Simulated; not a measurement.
What r²SCAN and CCSD(T) cost for C4H7BF3N

C4H7BF3N (SMILES CCB(N)C(F)=C(F)F) has 16 atoms, and is taken here as neutral and with spin multiplicity 1. A run at the CCSD(T)/def2-SVP level (161 basis functions) finished in 63 s, on 4 threads of an Arm Neoverse V2. Every run below took under five minutes.

Neighbour distances include: C–F 1.32 to 1.36 Å, C–C 1.35 to 1.53 Å, B–N 1.41 Å, B–C 1.57 to 1.59 Å. Single points, computed with an electronic-structure code. Hardware for each run: 4 threads of an Arm Neoverse V2.

Method   Basis                       Energy (hartree)  Correlation energy (hartree)  Wall time  Notes
MP2      def2-TZVPP (377 functions)  −534.94658        −1.70919                      10 s       9 frozen orbitals
CCSD(T)  def2-SVP (161 functions)    −534.04204        −1.44200                      63 s       9 frozen orbitals

No cost ratio is given, since the runs differ in settings.

Another geometry was used too. Neighbour distances include: C–F 1.33 to 1.36 Å, C–C 1.33 to 1.53 Å, B–N 1.38 Å, B–C 1.58 to 1.59 Å. Single point, run with an electronic-structure code. Settings: def2-SVP (161 functions); no search from other starts. r²SCAN-D4 took 1.8 s on 4 threads of an Arm Neoverse V2. Result: energy −535.12591 hartree.

The CCSD(T)/def2-SVP run was launched with:
    dft run input.yaml --threads 4 --pin off --max-ram 7830MiB --events-out events.jsonl --progress --plain --runs-dir runs

Times are wall-clock times, each measured once on a shared host, where other jobs can slow it. The program was a development build of December 2026, and later builds may differ in speed. Unless noted, its times include a search for a lower state from other starts. The results hold for the settings shown, and need not be converged.
